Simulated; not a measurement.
# CHF2SeSi at 2 levels of theory: results, times and hardware

CHF2SeSi (SMILES C#[Se][Si](F)F) has 6 atoms, and is taken here as neutral and with spin multiplicity 2. A run at the r²SCAN-D4/def2-SVP level (97 basis functions) needed 5.1 s, on 2 threads of an Intel Xeon Platinum 8259CL (Cascade Lake). Every run below took under ten seconds.

Neighbour distances: Si–Se 2.45 Å, C–Se 1.72 Å, Si–F 1.62 Å, C–H 1.09 Å. Single points, computed with an electronic-structure code. Settings: unrestricted. Hardware for each run: 2 threads of an Intel Xeon Platinum 8259CL (Cascade Lake).

| Method | Basis | Energy (hartree) | Wall time | Notes |
| --- | --- | --- | --- | --- |
| r²SCAN-D4 | def2-SVP (97 functions) | −2928.70129 | 5.1 s | no search from other starts |
| HF | STO-3G (43 functions) | −2893.12166 | 3.3 s |  |

No cost ratio is given, since the runs differ in settings. ⟨S²⟩ of the unrestricted determinant reaches 1.74, against 0.75 for a pure spin state.

The r²SCAN-D4/def2-SVP run was launched with `dft run input.yaml --threads 2 --pin off --max-ram 4350MiB --events-out events.jsonl --progress --plain --runs-dir runs`.

Times are wall-clock times, each measured once on a shared host, where other jobs can slow it. The program was a development build of December 2026, and later builds may differ in speed. Unless noted, its times include a search for a lower state from other starts. The results hold for the settings shown, and need not be converged.
